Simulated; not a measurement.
# What PBE and CCSD(T) cost for Au2H2

Au2H2 has 4 atoms, and is taken here as neutral and with spin multiplicity 3, which need not be its ground state. A run at the CCSD(T)/def2-TZVPP level (140 basis functions) took 66 s, on 4 threads of an Arm Neoverse V1, building on an earlier run. Every run below took under five minutes.

Neighbour distances: Au–Au 2.64 Å, Au–H 1.58 to 1.83 Å. Single points, run with an electronic-structure code. Settings: unrestricted; no search from other starts; core potential; started from an earlier run. Each run used 4 threads of an Arm Neoverse V1.

| Method | Basis | Energy (hartree) | Correlation energy (hartree) | Wall time | Notes |
| --- | --- | --- | --- | --- | --- |
| PBE-D4 | def2-TZVP (92 functions) | −272.68981 | – | 1.4 s |  |
| r²SCAN-D4 | def2-TZVP (92 functions) | −272.72472 | – | 2.9 s |  |
| BHLYP-D4 | def2-TZVP (92 functions) | −272.30854 | – | 2.1 s |  |
| CAM-B3LYP-D4 | def2-TZVP (92 functions) | −272.49650 | – | 2.1 s |  |
| ωB97M-V | def2-TZVP (92 functions) | −272.39518 | – | 6.5 s |  |
| MP2 | def2-TZVP (92 functions) | −271.53969 | −0.89637 | 0.80 s | no frozen orbitals |
| RPA@PBE | def2-TZVP (92 functions) | −271.76059 | −1.16824 | 2.2 s | no frozen orbitals |
| CCSD(T) | def2-TZVPP (140 functions) | −271.89441 | −1.24678 | 66 s | no frozen orbitals |

No ratio to PBE-D4/def2-TZVP is drawn for the higher levels, because of different settings or a start from an earlier run.

The CCSD(T)/def2-TZVPP run was launched with `dft run in.yaml --threads 4 --pin off --events-out ev --progress --plain --max-ram 3916MiB`.

Times are wall-clock times, each measured once on a host shared with other jobs, which makes it rough. The program was a development build of December 2026, and later builds may differ in speed. Results belong to these settings; their convergence is not shown here.
